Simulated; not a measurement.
# The cost of calculations on C2H3BS

C2H3BS has 7 atoms, and is taken here as neutral and with spin multiplicity 1. A run at the CCSD(T)/def2-TZVPP level (177 basis functions) finished in 29 s, on 2 threads of an AMD EPYC 7R43 (Zen 3). Every run below took under a minute.

Neighbour distances include: B–S 1.73 Å, C–C 1.31 Å, B–C 1.36 Å, S–H 1.35 Å. Single points, run with an electronic-structure code. Settings: def2-TZVPP (177 functions). Each one ran with 2 threads of an AMD EPYC 7R43 (Zen 3).

| Method | Energy (hartree) | Correlation energy (hartree) | HOMO–LUMO gap (eV) | Wall time | Notes |
| --- | --- | --- | --- | --- | --- |
| PBE-D4 | −500.73414 | – | – | 1.6 s |  |
| r²SCAN-D4 | −500.95196 | – | – | 3.0 s |  |
| B3LYP-D4 | −501.07891 | – | – | 2.3 s |  |
| PBE0-D4 | −500.77263 | – | 4.14 | 2.5 s |  |
| ωB97M-V | −500.97212 | – | – | 6.5 s |  |
| CCSD(T) | −500.32302 | −0.64387 | – | 29 s | 8 frozen orbitals |

At the same numerical settings on the same kind of machine, r²SCAN-D4 took about 1.8 times as long as PBE-D4, ωB97M-V about 4.1 times and CCSD(T) about 18 times.

The CCSD(T) run was launched with `dft run in.yaml --threads 2 --pin off --events-out ev --progress --plain --max-ram 4352MiB`.

Each time is the wall time of a single run on a shared host, where other jobs can slow it. The times of the program are those of a development build of December 2026. Unless noted, its times include a search for a lower state from other starts. Results belong to these settings; their convergence is not shown here.
